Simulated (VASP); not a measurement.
# NaFeSe2O8 at 2 levels of theory: results, times and hardware

The system is a crystal of composition NaFeSe2O8. A run at the r²SCAN level (12 atoms, 6×6×4 k mesh) needed 56 min in VASP, with 1 MPI rank on an AMD EPYC (Zen 5).

Cell: 12 atoms, space group C2/m, edges of 4.947, 4.947 and 7.109 Å, angles of 91.4°, 91.4° and 67.1°, 13.35 Å³ per atom. Single point with forces, stress and populations, computed with VASP 6.6.1. Settings: plane waves to 660 eV with PAW (Fe, Na_pv, O, Se); a 6×6×4 k mesh; spin-polarised. r²SCAN took 56 min with 1 MPI rank on an AMD EPYC (Zen 5). Result: gap 1.44 eV, pressure 0.7 GPa, largest force 0.394 eV/Å, net moment 5.00 μB.

The time of r²SCAN includes a first step with PBE, which took 18 min.

Another cell: 12 atoms, space group C2/m, edges of 4.929, 4.929 and 7.176 Å, angles of 92°, 92° and 66.8°, 13.34 Å³ per atom. Single point with forces, stress and populations, computed with VASP 6.6.1. Settings: plane waves to 520 eV with PAW (Fe, Na_pv, O, Se); a 4×4×2 k mesh; spin-polarised. LDA took 3.7 min with 1 MPI rank on an AMD EPYC 9R45 (Zen 5). Result: gap 0.19 eV, pressure 0.8 GPa, largest force 1.188 eV/Å, net moment 5.00 μB.

The forces show that the atoms are well away from equilibrium.

Each step of the r²SCAN run was launched with `mpirun -np 1 vasp_std > vasp.out`.

Times are wall-clock times, each measured once on a host shared with other jobs, which makes it rough. Gaps are read on the k mesh, which can miss the band edges. Results belong to these settings; their convergence is not shown here.
